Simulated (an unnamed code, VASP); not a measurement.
# The cost of calculations on SnTe2

The system is a crystal of composition SnTe2. A run at the r²SCAN level (6 atoms, 12×12×2 k mesh) needed 13 min in VASP, with 1 MPI rank on an AMD EPYC (Zen 5).

Cell: 6 atoms, space group P6_3/mmc, edges of 4.149, 4.149 and 12.487 Å, angles of 90°, 90° and 120°, 31.02 Å³ per atom. Single points with forces, stress and fields on a grid, computed with VASP 6.6.1. Settings: a 12×12×2 k mesh; no spin polarisation. Each one ran with 1 MPI rank on an AMD EPYC (Zen 5).
- PBE (plane waves to 500 eV with PAW (Sn_d, Te)): 2.5 min; no gap, pressure 1.7 GPa, largest force 0.212 eV/Å
- r²SCAN (plane waves to 550 eV with PAW (Sn_d, Te)): 13 min; no gap, pressure 1.0 GPa, largest force 0.026 eV/Å

No ratio is drawn from the two times, since the runs differ in settings. The time of r²SCAN includes a first step with PBE, which took 2.5 min.

Starting cell: 6 atoms, space group P6_3/mmc, edges of 4.127, 4.127 and 12.410 Å, angles of 90°, 90° and 120°, 30.51 Å³ per atom. Relaxation of cell and atoms, run with the unnamed code. Further output: fields on a grid. Settings: plane waves to 500 eV with PAW; a 6×6×2 k mesh; no spin polarisation; r²SCAN+rVV10. Result: relaxed volume 31.02 Å³/atom, no gap.

Each step of the r²SCAN run was launched with `mpirun -np 1 vasp_std > vasp.out`.

Each time is the wall time of a single run on a host shared with other jobs, which makes it rough. The results hold for the settings shown, and need not be converged.
